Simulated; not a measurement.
# How long does MP2 take for CF3Si2?

CF3Si2 (SMILES F[Si](F)(F)C#[Si]) has 6 atoms, and is taken here as neutral and with spin multiplicity 2. A run at the MP2/def2-TZVPP level (208 basis functions) needed 43 s, on 2 threads of an Intel Xeon 6975P-C (Granite Rapids). Every run below took under a minute.

Neighbour distances: Si–F 1.60 Å, Si–C 1.71 to 1.81 Å. Single points, computed with an electronic-structure code. Settings: unrestricted. Each run used 2 threads of an Intel Xeon 6975P-C (Granite Rapids).

| Method | Basis | Energy (hartree) | Correlation energy (hartree) | Dipole (D) | Wall time | Notes |
| --- | --- | --- | --- | --- | --- | --- |
| PBE0 | def2-TZVPD (243 functions) | −916.30306 | – | 3.50 | 42 s | also forces |
| MP2 | def2-TZVPP (208 functions) | −915.39317 | −1.05332 | – | 43 s | 14 frozen orbitals |
| CCSD(T) | def2-SVP (92 functions) | −914.54501 | −0.85635 | – | 21 s | 14 frozen orbitals |

No ratio to PBE0/def2-TZVPD is drawn for MP2/def2-TZVPP or CCSD(T)/def2-SVP, since the runs differ in settings. ⟨S²⟩ of the unrestricted determinant reaches 0.99, against 0.75 for a pure spin state.

Another geometry was used too. Neighbour distances: Si–F 1.59 to 1.60 Å, Si–C 1.74 to 1.82 Å. Single point, computed with an electronic-structure code. Settings: def2-SVP (92 functions); unrestricted; no search from other starts. r²SCAN-D4 took 3.6 s on 2 threads of an Intel Xeon 6975P-C (Granite Rapids). Result: energy −916.03447 hartree.

The MP2/def2-TZVPP run was launched with `dft run input.yaml --threads 2 --pin off --max-ram 4350MiB --events-out events.jsonl --progress --plain --runs-dir runs`.

Each time is the wall time of a single run on a host shared with other jobs, which makes it rough. The program was a development build of December 2026, and later builds may differ in speed. Unless noted, its times include a search for a lower state from other starts. The results hold for the settings shown, and need not be converged.
